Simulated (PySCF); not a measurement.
C6H8N2: results and run times by method

C6H8N2 (SMILES CC(C#N)C(C)C#N) has 16 atoms, and is taken here as neutral and with spin multiplicity 1. An NMR calculation at the PBE0/pcSseg-1 level (176 basis functions) needed 28 s in PySCF, on 1 thread of an Arm Neoverse N1. Every run below took under a minute.

Neighbour distances: C–N 1.14 Å, C–C 1.45 to 1.55 Å, C–H 1.09 to 1.10 Å. NMR calculations, computed with PySCF 2.14.0 (with in-house routines). Settings: pcSseg-1 (176 functions); density fitting. Each run used 1 thread of an Arm Neoverse N1.

Method   Mean C shielding (ppm)  Mean H shielding (ppm)  HOMO–LUMO gap (eV)  Wall time  Notes
PBE0     128.5                   30.11                   9.70                28 s
ωB97X-D  126.8                   29.94                   13.61               39 s       continuum solvent, acetonitrile

No cost ratio is given, since the runs differ in settings.

Times are wall-clock times, each measured once on a shared host, where other jobs can slow it. The results hold for the settings shown, and need not be converged.
